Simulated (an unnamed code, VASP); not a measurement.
# Timings for ZrGeS: PBEsol, HSE06 and more

The system is a crystal of composition ZrGeS. A run at the HSE06 level (6 atoms, 10×10×6 k mesh) took 5.3 min in the unnamed code, on 4 threads of an AMD EPYC 9R45 (Zen 5).

Cell: 6 atoms, space group P4/nmm, edges of 3.600, 3.600 and 7.997 Å, angles of 90°, 17.27 Å³ per atom. Single points with forces and stress, computed with the unnamed code. Settings: plane waves to 420 eV with PAW; no spin polarisation.

| Method | k mesh | Gap (eV) | Pressure (GPa) | Largest force (eV/Å) | Wall time | Hardware | Notes |
| --- | --- | --- | --- | --- | --- | --- | --- |
| PBEsol | 10×10×6 | none | 0.0 | 0.000 | 42 s | 1 thread, Arm Neoverse V2 | also bands on a path, DOS and fields on a grid |
| HF | 8×8×4 | none | 12.7 | 0.587 | 3.7 min | 4 threads, Arm Neoverse V2 |  |
| HSE06 | 10×10×6 | none | 2.2 | 0.124 | 5.3 min | 4 threads, AMD EPYC 9R45 (Zen 5) | also bands on a path |
| PBE0 | 8×8×4 | none | 2.1 | 0.172 | 3.1 min | 4 threads, Arm Neoverse V1 | also fields on a grid |

No ratio to PBEsol is drawn for HSE06 or PBE0, since the runs differ in hardware and settings.

Starting cell: 6 atoms, space group P4/nmm, edges of 3.626, 3.626 and 8.019 Å, angles of 90°, 17.57 Å³ per atom. Relaxations of cell and atoms, run with VASP 6.6.1. Settings: a 10×10×6 k mesh; no spin polarisation. Each run used 1 MPI rank on an AMD EPYC (Zen 5).

| Method | Basis | Relaxed volume (Å³/atom) | Gap (eV) |
| --- | --- | --- | --- |
| LDA | PAW (Ge_d, S, Zr_sv), 500 eV | 16.93 | none |
| r²SCAN | PAW (Ge_d, S, Zr_sv), 550 eV | 17.81 | none |

The HSE06 run was launched with `dft run input.yaml --threads 4 --pin off --max-ram 10240MiB --backend cpu --events-out ev --progress --plain --runs-dir out`.

Times are wall-clock times, each measured once on a host shared with other jobs, which makes it rough. The unnamed code was a development build of December 2026, and later builds may differ in speed. Results belong to these settings; their convergence is not shown here.
